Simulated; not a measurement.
# Timings for ZnSiO2: HF and r²SCAN

ZnSiO2 (SMILES [O]1[Si+]2[O][Zn-]12) has 4 atoms, and is taken here as neutral and with spin multiplicity 3, which need not be its ground state. A run at the r²SCAN-D4/def2-SVP level (77 basis functions) needed 8.8 s, on 1 thread of an Intel Xeon at 2.5 GHz (Skylake/Cascade Lake).

Neighbour distances: Zn–Si 2.56 Å, Zn–O 2.16 to 2.18 Å, Si–O 1.56 Å. Single points, computed with an electronic-structure code. Settings: unrestricted. Each one ran with 1 thread of an Intel Xeon at 2.5 GHz (Skylake/Cascade Lake).
- r²SCAN-D4 (def2-SVP, 77 functions; no search from other starts): 8.8 s; energy −2218.75189 hartree
- HF (STO-3G, 37 functions): 55 s; energy −2190.70392 hartree

No cost ratio is given, since the runs differ in settings. ⟨S²⟩ of the unrestricted determinant reaches 3.06, against 2.00 for a pure spin state. A busy host probably lengthened the run of HF/STO-3G.

The r²SCAN-D4/def2-SVP run was launched with `dft run input.yaml --threads 1 --pin off --max-ram 2610MiB --events-out events.jsonl --progress --plain --runs-dir runs`.

Each time is the wall time of a single run on a shared host, where other jobs can slow it. The program was a development build of December 2026, and later builds may differ in speed. Unless noted, its times include a search for a lower state from other starts. The results hold for the settings shown, and need not be converged.
